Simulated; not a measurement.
# How long does r²SCAN take for GaSi2H2ClF2?

GaSi2H2ClF2 (SMILES F[SiH2][Si-](Cl)[Ga+][F]) has 8 atoms, and is taken here as neutral and with spin multiplicity 1. A run at the r²SCAN-D4/def2-SVP level (124 basis functions) needed 1.5 s, on 2 threads of an Intel Xeon 6975P-C (Granite Rapids). Every run below took under ten seconds.

Neighbour distances include: Ga–Si 2.66 Å, Ga–F 1.82 Å, Si–Cl 2.13 Å, Si–Si 2.35 Å. Single points, run with an electronic-structure code. Each run used 2 threads of an Intel Xeon 6975P-C (Granite Rapids).

| Method | Basis | Energy (hartree) | HOMO–LUMO gap (eV) | Wall time | Notes |
| --- | --- | --- | --- | --- | --- |
| r²SCAN-D4 | def2-SVP (124 functions) | −3164.11975 | 1.71 | 1.5 s | no search from other starts |
| HF | STO-3G (57 functions) | −3123.89239 | – | 0.44 s |  |

No cost ratio is given, since the runs differ in settings.

The r²SCAN-D4/def2-SVP run was launched with `dft run input.yaml --threads 2 --pin off --max-ram 4350MiB --events-out events.jsonl --progress --plain --runs-dir runs`.

Times are wall-clock times, each measured once on a host shared with other jobs, which makes it rough. The times of the program are those of a development build of December 2026. Unless noted, its times include a search for a lower state from other starts. The results hold for the settings shown, and need not be converged.
